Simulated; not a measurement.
What HF and r²SCAN cost for MgAlH2OI

MgAlH2OI (SMILES [I][Al]1[OH+][MgH-]1) has 6 atoms, and is taken here as neutral and with spin multiplicity 1. A run at the r²SCAN-D4/def2-SVP level (86 basis functions) finished in 1.5 s, on 2 threads of an Arm Neoverse V2. Every run below took under ten seconds.

Neighbour distances include: Al–I 2.59 Å, Mg–Al 2.52 Å, Al–O 1.72 Å, Mg–O 2.30 Å. Single points, run with an electronic-structure code. Each one ran with 2 threads of an Arm Neoverse V2.

Method     Basis                    Energy (hartree)  Wall time  Notes
r²SCAN-D4  def2-SVP (86 functions)  −816.55310        1.5 s      no search from other starts; core potential
HF         STO-3G (52 functions)    −7361.87083       0.28 s

No cost ratio is given, since the runs differ in settings.

The r²SCAN-D4/def2-SVP run was launched with:
    dft run input.yaml --threads 2 --pin off --max-ram 4350MiB --events-out events.jsonl --progress --plain --runs-dir runs

Each time is the wall time of a single run on a host shared with other jobs, which makes it rough. The times of the program are those of a development build of December 2026. Unless noted, its times include a search for a lower state from other starts. The results hold for the settings shown, and need not be converged.
